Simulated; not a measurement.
The cost of calculations on CH4FNO2W

CH4FNO2W has 10 atoms, and is taken here with a charge of +1 and with spin multiplicity 2. A run at the PBE0/def2-SVPD level (176 basis functions) took 15 s, on 2 threads of an Arm Neoverse V1.

Neighbour distances include: W–F 1.87 Å, W–O 1.71 to 1.89 Å, W–N 1.74 Å, C–N 1.42 Å. Single point with forces, computed with an electronic-structure code. Settings: ANO-RCC-VTZP (310 functions); unrestricted. B97 took 68 s on 4 threads of an Intel Xeon Platinum 8488C (Sapphire Rapids). Result: energy −16491.28036 hartree.

Another geometry was used too. Neighbour distances include: W–F 1.88 Å, W–O 1.71 to 1.89 Å, W–N 1.74 Å, C–N 1.42 Å. Single point, computed with an electronic-structure code. Settings: def2-SVPD (176 functions); unrestricted; core potential. PBE0 took 15 s on 2 threads of an Arm Neoverse V1. Result: energy −411.84528 hartree.

The PBE0/def2-SVPD run was launched with:
    dft run input.yaml --threads 2 --pin off --max-ram 5220MiB --events-out events.jsonl --progress --plain --runs-dir runs

Each time is the wall time of a single run on a shared host, where other jobs can slow it. The program was a development build of December 2026, and later builds may differ in speed. Unless noted, its times include a search for a lower state from other starts. The results hold for the settings shown, and need not be converged.
